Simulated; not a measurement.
What PBE and CCSD(T) cost for MgSiH3Br

MgSiH3Br has 6 atoms, and is taken here as neutral and with spin multiplicity 1. A run at the CCSD(T)/def2-TZVPP level (164 basis functions) finished in 59 s, on 2 threads of an Arm Neoverse V2.

Neighbour distances: Si–Br 2.23 Å, Si–H 1.48 Å. No bond of normal length joins SiH3Br and Mg, which come within 3.42 Å. Single points, run with an electronic-structure code. Settings: def2-TZVPP (164 functions). Hardware for each run: 2 threads of an Arm Neoverse V2.

Method     Energy (hartree)  Correlation energy (hartree)  HOMO–LUMO gap (eV)  Wall time  Notes
PBE-D4     −3064.90098       –                             –                   1.8 s
r²SCAN-D4  −3065.48778       –                             –                   4.3 s
B3LYP-D4   −3065.65082       –                             –                   2.7 s
PBE0-D4    −3065.04000       –                             4.33                2.9 s
ωB97M-V    −3065.38129       –                             –                   9.5 s
CCSD(T)    −3063.40511       −0.65461                      –                   59 s       15 frozen orbitals

At the same numerical settings on the same kind of machine, r²SCAN-D4 took about 2.4 times as long as PBE-D4, ωB97M-V about 5.3 times and CCSD(T) about 33 times.

The CCSD(T) run was launched with:
    dft run in.yaml --threads 2 --pin off --events-out ev --progress --plain --max-ram 4352MiB

Times are wall-clock times, each measured once on a host shared with other jobs, which makes it rough. The times of the program are those of a development build of December 2026. Unless noted, its times include a search for a lower state from other starts. Results belong to these settings; their convergence is not shown here.
